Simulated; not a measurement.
# How long does BHLYP take for C2H8BClO?

C2H8BClO has 13 atoms, and is taken here as neutral and with spin multiplicity 1. A geometry optimisation at the BHLYP-D4/def2-SVP level (114 basis functions) took 68 s, on 4 threads of an Arm Neoverse N1. Every run below took under five minutes.

Neighbour distances at the start: B–Cl 1.84 Å, B–C 1.55 to 1.56 Å, O–H 0.96 to 0.98 Å, C–H 1.09 to 1.10 Å. No bond of normal length joins C2H6BCl and H2O, which come within 2.57 Å. Geometry optimisation, computed with an electronic-structure code. Settings: def2-SVP (114 functions). BHLYP-D4 took 68 s on 4 threads of an Arm Neoverse N1. Result: energy −640.99433 hartree, dipole 3.90 D.

Neighbour distances at the start: B–Cl 1.84 Å, B–C 1.56 Å, O–H 0.97 Å, C–H 1.10 to 1.11 Å. No bond of normal length joins C2H6BCl and H2O, which come within 2.63 Å. Geometry optimisation, computed with an electronic-structure code. Settings: def2-SVP (114 functions). r²SCAN-D4 took 71 s on 4 threads of an Arm Neoverse N1. Result: energy −640.95642 hartree, dipole 3.65 D.

The BHLYP-D4 run was launched with `dft run input.yaml --threads 4 --pin off --max-ram 5120MiB --backend cpu --events-out ev --progress --plain --runs-dir out`.

Each time is the wall time of a single run on a host shared with other jobs, which makes it rough. The program was a development build of December 2026, and later builds may differ in speed. Unless noted, its times include a search for a lower state from other starts. Results belong to these settings; their convergence is not shown here.
